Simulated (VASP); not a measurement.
# How long does r²SCAN take for TlB?

The system is a crystal of composition TlB. A run at the r²SCAN level (2 atoms, 7×7×7 k mesh) finished in 77 s in VASP, with 1 MPI rank on an Intel Xeon Platinum 8259CL (Cascade Lake). Every run below took under five minutes.

Cell: 2 atoms, space group I4/mmm, edges of 3.824 Å, angles of 112°, 112° and 104.4°, 21.41 Å³ per atom. Single points with forces and stress, computed with VASP 6.6.1.
- LDA+SOC (plane waves to 520 eV with PAW (B, Tl_d); 10×10×10 mesh; noncollinear spin; also populations): 2.5 min with 1 MPI rank on an Intel Xeon Platinum 8259CL (Cascade Lake); pressure −9.5 GPa
- PBE (plane waves to 520 eV with PAW (B, Tl_d); 9×9×9 mesh; no spin polarisation): 68 s with 1 MPI rank on an Intel Xeon Platinum 8375C (Ice Lake); no gap, pressure −4.4 GPa
- r²SCAN (plane waves to 550 eV with PAW (B, Tl_d); 7×7×7 mesh; no spin polarisation): 77 s with 1 MPI rank on an Intel Xeon Platinum 8259CL (Cascade Lake); no gap, pressure −5.6 GPa

No ratio to PBE is drawn for r²SCAN, since the runs differ in hardware and settings. The time of r²SCAN includes a first step with PBE, which took 18 s.

Each step of the r²SCAN run was launched with `mpirun -np 1 vasp_std > vasp.out`.

Times are wall-clock times, each measured once on a host shared with other jobs, which makes it rough. Results belong to these settings; their convergence is not shown here.
